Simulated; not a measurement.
# Ge2Cl4 at 3 levels of theory: results, times and hardware

Ge2Cl4 has 6 atoms, and is taken here as neutral and with spin multiplicity 3, which need not be its ground state. A run at the PBE0-D4/def2-TZVP level (244 basis functions) finished in 14 s, on 4 threads of an Arm Neoverse V2. Every run below took under a minute.

Neighbour distances: Ge–Cl 2.21 to 2.52 Å. Single points, run with an electronic-structure code. Settings: def2-TZVP (244 functions); unrestricted; no search from other starts. Each run used 4 threads of an Arm Neoverse V2.
- PBE-D4 (started from an earlier run): 7.0 s; energy −5993.58070 hartree
- r²SCAN-D4 (started from an earlier run): 17 s; energy −5994.79452 hartree
- PBE0-D4: 14 s; energy −5993.80842 hartree

No ratio to PBE-D4 is drawn for r²SCAN-D4 or PBE0-D4, because of different settings or a start from an earlier run.

The PBE0-D4 run was launched with `dft run in.yaml --threads 4 --pin off --events-out ev --progress --plain --max-ram 4787MiB`.

Each time is the wall time of a single run on a shared host, where other jobs can slow it. The program was a development build of December 2026, and later builds may differ in speed. Results belong to these settings; their convergence is not shown here.
